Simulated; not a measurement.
# The cost of calculations on C3H6BNSSi

C3H6BNSSi (SMILES Bc1cnc([SiH3])s1) has 13 atoms, and is taken here as neutral and with spin multiplicity 3, which need not be its ground state. A run at the PBE0/def2-SVPD level (199 basis functions) needed 12 s, on 2 threads of an Intel Xeon 6975P-C (Granite Rapids).

Neighbour distances include: C–S 1.74 to 1.75 Å, Si–C 1.89 Å, C–N 1.32 to 1.35 Å, C–C 1.39 Å. Single point, run with an electronic-structure code. Settings: def2-SVPD (199 functions); unrestricted. PBE0 took 12 s on 2 threads of an Intel Xeon 6975P-C (Granite Rapids). Result: energy −884.23541 hartree.

Another geometry was used too. Neighbour distances include: C–S 1.74 to 1.75 Å, Si–C 1.88 Å, C–N 1.30 to 1.34 Å, C–C 1.38 Å. Single point, run with an electronic-structure code. Settings: def2-SVP (136 functions); unrestricted; no search from other starts. r²SCAN-D4 took 3.3 s on 2 threads of an Intel Xeon 6975P-C (Granite Rapids). Result: energy −884.55040 hartree.

The PBE0/def2-SVPD run was launched with `dft run input.yaml --threads 2 --pin off --max-ram 5220MiB --events-out events.jsonl --progress --plain --runs-dir runs`.

Times are wall-clock times, each measured once on a shared host, where other jobs can slow it. The program was a development build of December 2026, and later builds may differ in speed. Unless noted, its times include a search for a lower state from other starts. The results hold for the settings shown, and need not be converged.
